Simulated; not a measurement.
# CH3SiSn: results and run times by method

CH3SiSn (SMILES [CH2]1[SiH]=[Sn+]1) has 6 atoms, and is taken here with a charge of +1 and with spin multiplicity 1. A run at the r²SCAN-D4/def2-SVP level (73 basis functions) finished in 0.92 s, on 2 threads of an Arm Neoverse V2. Every run below took under ten seconds.

Neighbour distances include: Sn–Si 2.68 Å, Sn–C 2.31 Å, Si–C 1.92 Å, Si–H 1.49 Å. Single points, computed with an electronic-structure code. Each run used 2 threads of an Arm Neoverse V2.

| Method | Basis | Energy (hartree) | Wall time | Notes |
| --- | --- | --- | --- | --- |
| r²SCAN-D4 | def2-SVP (73 functions) | −543.25902 | 0.92 s | no search from other starts; core potential |
| HF | STO-3G (44 functions) | −6287.79443 | 0.24 s |  |

No ratio is drawn from the two times, since the runs differ in settings.

The r²SCAN-D4/def2-SVP run was launched with `dft run input.yaml --threads 2 --pin off --max-ram 4350MiB --events-out events.jsonl --progress --plain --runs-dir runs`.

Times are wall-clock times, each measured once on a host shared with other jobs, which makes it rough. The program was a development build of December 2026, and later builds may differ in speed. Unless noted, its times include a search for a lower state from other starts. The results hold for the settings shown, and need not be converged.
